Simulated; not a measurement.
# C3H11OSi: results and run times by method

C3H11OSi (SMILES CCC[SiH2][OH2+]) has 16 atoms, and is taken here with a charge of +1 and with spin multiplicity 1. A run at the r²SCAN-D4/def2-SVP level (129 basis functions) needed 4.8 s, on 2 threads of an Intel Xeon at 2.5 GHz (Skylake/Cascade Lake).

Neighbour distances include: Si–O 1.92 Å, Si–C 1.89 Å, C–C 1.52 to 1.54 Å, Si–H 1.45 to 1.46 Å. Single points, computed with an electronic-structure code. Hardware for each run: 2 threads of an Intel Xeon at 2.5 GHz (Skylake/Cascade Lake).
- r²SCAN-D4 (def2-SVP, 129 functions; no search from other starts): 4.8 s; energy −485.03119 hartree
- HF (STO-3G, 40 functions): 0.63 s; energy −477.94333 hartree

No ratio is drawn from the two times, since the runs differ in settings.

The r²SCAN-D4/def2-SVP run was launched with `dft run input.yaml --threads 2 --pin off --max-ram 4350MiB --events-out events.jsonl --progress --plain --runs-dir runs`.

Each time is the wall time of a single run on a shared host, where other jobs can slow it. The times of the program are those of a development build of December 2026. Unless noted, its times include a search for a lower state from other starts. Results belong to these settings; their convergence is not shown here.
